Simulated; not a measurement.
# Al12N11F: results and run times by method

The system is a supercell of composition Al12N11F with a charge of +1 per cell. A run at the HSE06 level (24 atoms, 1×1×1 shifted k mesh) needed 6.6 s, on one NVIDIA H100 GPU and 4 threads of an AMD EPYC 7R13 (Zen 3). Every run below took under a minute.

Cell: 24 atoms, edges of 6.191, 6.191 and 9.287 Å, angles of 60°, 10.49 Å³ per atom. Single points with forces, populations and analysis of states, computed with an electronic-structure code. Settings: a 1×1×1 shifted k mesh; spin-polarised; symmetry off.

| Method | Basis | Gap (eV) | Largest force (eV/Å) | Net moment (μB) | Wall time | Hardware |
| --- | --- | --- | --- | --- | --- | --- |
| r²SCAN | PAW, 500 eV | 0.63 | 0.406 | 1.00 | 16 s | 4 threads, AMD EPYC 7R13 (Zen 3) |
| HSE06 | PAW, 420 eV | 1.18 | 0.094 | 1.00 | 6.6 s | 1 × NVIDIA H100 + 4 threads, AMD EPYC 7R13 (Zen 3) |

No cost ratio is given, since the runs differ in hardware and settings. At one k point in this cell, the results of HSE06 may be off.

The HSE06 run was launched with `dft run in.yaml --threads 4 --pin off --max-ram 42750MiB --runs-dir r --events-out ev --progress --plain --backend cuda --devices 0, --max-vram 37GiB`.

Times are wall-clock times, each measured once on a host shared with other jobs, which makes it rough. Other jobs may have used the GPU too. The times of the program are those of a development build of December 2026. With spin, its times can include a search for a lower state. Gaps lie between the cell's highest filled and lowest empty level on the k mesh. The 1×1×1 mesh is coarse, and a denser one would cost more. Results belong to these settings; their convergence is not shown here.
